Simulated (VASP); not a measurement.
# How long does PBE0 take for AgCdSn?

The system is a crystal of composition AgCdSn. A run at the PBE0 level (9 atoms, 2×2×3 k mesh) took 10 min in VASP, with 4 MPI ranks on an Intel Xeon Platinum 8375C (Ice Lake).

Cell: 9 atoms, space group P-62m, edges of 7.754, 7.754 and 4.061 Å, angles of 90°, 90° and 120°, 23.49 Å³ per atom. Single points with forces, stress and fields on a grid, run with VASP 6.6.1. Settings: no spin polarisation.
- PBE (plane waves to 500 eV with PAW (Ag, Cd, Sn_d); 5×5×8 mesh): 8.6 min with 1 MPI rank on an Intel Xeon; no gap, pressure −0.7 GPa, largest force 0.373 eV/Å
- PBE0 (plane waves to 400 eV with PAW (Ag, Cd, Sn_d); 2×2×3 mesh; PRECFOCK = Fast): 10 min with 4 MPI ranks on an Intel Xeon Platinum 8375C (Ice Lake); no gap, pressure −3.6 GPa, largest force 0.478 eV/Å

No cost ratio is given, since the runs differ in hardware and settings. The time of PBE0 includes a first step with PBE, which took 23 s.

Each step of the PBE0 run was launched with `mpirun -np 4 vasp_std > vasp.out`.

Each time is the wall time of a single run on a host shared with other jobs, which makes it rough. The 2×2×3 mesh is coarse, and a denser one would cost more. The results hold for the settings shown, and need not be converged.
